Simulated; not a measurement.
# Timings for C3H7BOZn: BLYP, CCSD(T) and more

C3H7BOZn has 13 atoms, and is taken here as neutral and with spin multiplicity 1. A run at the CCSD(T)/def2-TZVPP level (317 basis functions) took 17 s, on one NVIDIA H100 GPU and 2 threads of an AMD EPYC 7R13 (Zen 3). Every run below took under a minute.

Neighbour distances include: Zn–C 1.97 to 2.00 Å, Zn–B 2.45 Å, B–O 1.37 Å, C–C 1.56 Å. Single points, computed with an electronic-structure code. Each one ran with one NVIDIA H100 GPU and 2 threads of an AMD EPYC 7R13 (Zen 3).

| Method | Basis | Energy (hartree) | Correlation energy (hartree) | HOMO–LUMO gap (eV) | Dipole (D) | Wall time | Notes |
| --- | --- | --- | --- | --- | --- | --- | --- |
| BLYP-D4 | def2-TZVPP (317 functions) | −1998.12318 | – | 2.75 | – | 5.5 s |  |
| revPBE-D4 | def2-TZVPP (317 functions) | −1997.95260 | – | 2.85 | – | 4.8 s |  |
| B97M-V | def2-TZVPP (317 functions) | −1997.74560 | – | 3.01 | – | 10 s |  |
| r²SCAN-D4 | def2-TZVPP (317 functions) | −1997.97131 | – | 3.22 | 1.94 | 7.0 s | also forces |
| HSE06-D4 | def2-TZVPP (317 functions) | −1997.59202 | – | 3.86 | – | 9.0 s |  |
| PBE0-D4 | def2-TZVPP (317 functions) | −1997.60662 | – | 4.61 | – | 7.5 s |  |
| r²SCANh-D4 | def2-TZVPP (317 functions) | −1997.94551 | – | 3.88 | – | 9.5 s |  |
| B2PLYP | def2-TZVPP (317 functions) | −1997.64022 | – | – | – | 7.5 s | 14 frozen orbitals |
| MP2 | def2-QZVPP (595 functions) | −1996.63135 | −1.46542 | – | – | 12 s | 14 frozen orbitals |
| RPA@PBE | def2-TZVPP (317 functions) | −1997.06137 | −2.03440 | – | – | 4.8 s | 14 frozen orbitals |
| CCSD(T) | def2-TZVPP (317 functions) | −1996.52609 | −1.41111 | – | – | 17 s | 14 frozen orbitals |

No ratio to BLYP-D4/def2-TZVPP is drawn for the higher levels, because of different settings or a GPU on a shared host.

The CCSD(T)/def2-TZVPP run was launched with `dft run in.yaml --threads 2 --pin off --events-out ev --progress --plain --max-ram 32768MiB --backend cuda --devices 0, --max-vram 18GiB`.

Each time is the wall time of a single run on a shared host, where other jobs can slow it. Other jobs may have used the GPU too. The times of the program are those of a development build of December 2026. Unless noted, its times include a search for a lower state from other starts. The results hold for the settings shown, and need not be converged.
